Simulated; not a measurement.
How long does CCSDT(Q) take for NaBr?

NaBr has 2 atoms, and is taken here as neutral and with spin multiplicity 3, which need not be its ground state. A run at the CCSDT(Q)/6-31G level (42 basis functions) needed 35 s, on 1 thread of an Intel Xeon at 2.5 GHz. Every run below took under a minute.

Neighbour distances: Na–Br 2.51 Å. Single points, computed with an electronic-structure code. Each run used 1 thread of an Intel Xeon at 2.5 GHz.

Method     Basis                   Energy (hartree)  Correlation energy (hartree)  Dipole (D)  Wall time  Notes
LDA        6-31G (42 functions)    −2731.57208       –                             –           5.5 s      unrestricted
PBE        6-31G (42 functions)    −2735.48335       –                             –           9.1 s      unrestricted
r²SCAN     6-31G (42 functions)    −2735.92724       –                             2.61        17 s       unrestricted; also forces
HF         6-31G (42 functions)    −2733.85350       –                             –           4.4 s      unrestricted
B3LYP      6-31G (42 functions)    −2736.03431       –                             –           4.1 s      unrestricted
CAM-B3LYP  6-31G (42 functions)    −2736.10781       –                             –           6.0 s      unrestricted
PBE0       6-31G (42 functions)    −2735.59300       –                             2.49        8.5 s      unrestricted; also forces
B2PLYP     6-31G (42 functions)    −2735.42160       –                             –           7.5 s      19 frozen orbitals; unrestricted
MP2        cc-pVDZ (45 functions)  −2734.29360       −0.09992                      –           12 s       19 frozen orbitals; restricted open-shell; density fitting; also forces
RPA@PBE    6-31G (42 functions)    −2733.92703       −0.08400                      –           13 s       19 frozen orbitals; unrestricted
CCSD(T)    6-31G (42 functions)    −2733.88618       −0.03268                      –           25 s       19 frozen orbitals; unrestricted; also forces
CCSDT(Q)   6-31G (42 functions)    −2733.88626       −0.03276                      –           35 s       19 frozen orbitals; unrestricted

No ratio to PBE/6-31G is drawn for the higher levels, because of different settings or searches for a lower state. A busy host probably lengthened the runs of HF/6-31G, CCSD(T)/6-31G and CCSDT(Q)/6-31G.

The CCSDT(Q)/6-31G run was launched with:
    dft run in.yaml --threads 1 --pin off --events-out ev --progress --plain --max-ram 2393MiB

Each time is the wall time of a single run on a shared host, where other jobs can slow it. The program was a development build of December 2026, and later builds may differ in speed. Unless noted, its times include a search for a lower state from other starts. The results hold for the settings shown, and need not be converged.
